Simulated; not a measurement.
Li6N2 at 3 levels of theory: results, times and hardware

Li6N2 has 8 atoms, and is taken here as neutral and with spin multiplicity 3, which need not be its ground state. A run at the PBE0-D4/def2-TZVPD level (176 basis functions) finished in 13 s, on 4 threads of an Arm Neoverse V1.

Neighbour distances: Li–N 1.76 to 1.91 Å, Li–Li 2.21 to 3.00 Å. Single points, computed with an electronic-structure code. Settings: def2-TZVPD (176 functions); unrestricted; no search from other starts. Hardware for each run: 4 threads of an Arm Neoverse V1.

Method     Energy (hartree)  Wall time  Notes
PBE-D4     −154.42759        4.3 s      started from an earlier run
r²SCAN-D4  −154.59195        17 s       started from an earlier run
PBE0-D4    −154.42671        13 s

No ratio to PBE-D4 is drawn for r²SCAN-D4 or PBE0-D4, because of different settings or a start from an earlier run.

The PBE0-D4 run was launched with:
    dft run in.yaml --threads 4 --pin off --events-out ev --progress --plain --max-ram 3916MiB

Times are wall-clock times, each measured once on a host shared with other jobs, which makes it rough. The program was a development build of December 2026, and later builds may differ in speed. The results hold for the settings shown, and need not be converged.
